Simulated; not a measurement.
# BNH4BrF at 2 levels of theory: results, times and hardware

BNH4BrF has 8 atoms, and is taken here as neutral and with spin multiplicity 1. A geometry optimisation at the PBE0-D4/def2-SVP level (94 basis functions) finished in 24 s, on 2 threads of an Arm Neoverse V1. Every run below took under a minute.

Neighbour distances at the start: B–Br 2.01 Å, B–F 1.31 Å, N–H 1.02 to 1.04 Å, B–H 1.20 Å. No bond of normal length joins BHBrF and NH3, which come within 2.73 Å. Geometry optimisation, run with an electronic-structure code. Settings: def2-SVP (94 functions). PBE0-D4 took 24 s on 2 threads of an Arm Neoverse V1. Result: energy −2755.18845 hartree, dipole 6.52 D.

Neighbour distances at the start: B–Br 2.01 Å, B–F 1.30 Å, N–H 1.00 to 1.03 Å, B–H 1.19 Å. No bond of normal length joins BHBrF and NH3, which come within 2.74 Å. Geometry optimisation, computed with an electronic-structure code. Settings: def2-SVP (94 functions). HF took 45 s on 1 thread of an Arm Neoverse V1. Result: energy −2752.98332 hartree, dipole 6.90 D.

The PBE0-D4 run was launched with `dft run input.yaml --threads 2 --pin off --max-ram 3072MiB --backend cpu --events-out ev --progress --plain --runs-dir out`.

Times are wall-clock times, each measured once on a shared host, where other jobs can slow it. The times of the program are those of a development build of December 2026. Unless noted, its times include a search for a lower state from other starts. Results belong to these settings; their convergence is not shown here.
